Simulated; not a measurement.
# Timings for C4H5ClO2: HF and r²SCAN

C4H5ClO2 (SMILES O=C1COC1CCl) has 12 atoms, and is taken here as neutral and with spin multiplicity 1. A run at the r²SCAN-D4/def2-SVP level (127 basis functions) finished in 2.1 s, on 2 threads of an Intel Xeon at 2.7 GHz.

Neighbour distances: C–Cl 1.78 Å, C–O 1.19 to 1.43 Å, C–C 1.51 to 1.53 Å, C–H 1.09 to 1.10 Å. Single points, run with an electronic-structure code. Hardware for each run: 2 threads of an Intel Xeon at 2.7 GHz.

| Method | Basis | Energy (hartree) | Wall time | Notes |
| --- | --- | --- | --- | --- |
| r²SCAN-D4 | def2-SVP (127 functions) | −765.46536 | 2.1 s | no search from other starts |
| HF | STO-3G (44 functions) | −754.76062 | 0.39 s |  |

No cost ratio is given, since the runs differ in settings.

The r²SCAN-D4/def2-SVP run was launched with `dft run input.yaml --threads 2 --pin off --max-ram 4350MiB --events-out events.jsonl --progress --plain --runs-dir runs`.

Each time is the wall time of a single run on a host shared with other jobs, which makes it rough. The program was a development build of December 2026, and later builds may differ in speed. Unless noted, its times include a search for a lower state from other starts. The results hold for the settings shown, and need not be converged.
